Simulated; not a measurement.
# SnO2: results and run times by method

SnO2 has 3 atoms, and is taken here with a charge of −1 and with spin multiplicity 2. A run at the CCSD(T)/def2-TZVPPD level (136 basis functions) took 17 s, on 4 threads of an Intel Xeon Platinum 8375C (Ice Lake), building on an earlier run. Every run below took under a minute.

Neighbour distances: Sn–O 1.90 Å. Single points, computed with an electronic-structure code. Settings: unrestricted; no search from other starts; core potential; started from an earlier run. Each one ran with 4 threads of an Intel Xeon Platinum 8375C (Ice Lake).

| Method | Basis | Energy (hartree) | Correlation energy (hartree) | Wall time | Notes |
| --- | --- | --- | --- | --- | --- |
| PBE-D4 | def2-TZVPD (136 functions) | −364.69534 | – | 0.90 s |  |
| revPBE-D4 | def2-TZVPD (136 functions) | −364.85153 | – | 0.90 s |  |
| r²SCAN-D4 | def2-TZVPD (136 functions) | −364.84329 | – | 1.6 s |  |
| HF | def2-TZVPD (136 functions) | −363.10422 | – | 2.5 s |  |
| LC-ωPBE | def2-TZVPD (136 functions) | −364.75072 | – | 1.6 s |  |
| PBE0-D4 | def2-TZVPD (136 functions) | −364.66972 | – | 1.6 s | also forces |
| PBE-QIDH | def2-TZVPD (136 functions) | −364.44558 | – | 2.7 s | 6 frozen orbitals |
| MP2 | def2-TZVPD (136 functions) | −363.89363 | −0.78940 | 3.0 s | 6 frozen orbitals |
| RPA@PBE | def2-TZVPD (136 functions) | −364.22155 | −1.19116 | 1.6 s | 6 frozen orbitals |
| CCSD(T) | def2-TZVPPD (136 functions) | −363.93413 | −0.82990 | 17 s | 6 frozen orbitals |

No ratio to PBE-D4/def2-TZVPD is drawn for the higher levels, because of different settings or a start from an earlier run. The T1 diagnostic reaches 0.079, so coupled cluster is less dependable here than usual.

The CCSD(T)/def2-TZVPPD run was launched with `dft run in.yaml --threads 4 --pin off --events-out ev --progress --plain --max-ram 3916MiB`.

Times are wall-clock times, each measured once on a shared host, where other jobs can slow it. The times of the program are those of a development build of December 2026. The results hold for the settings shown, and need not be converged.
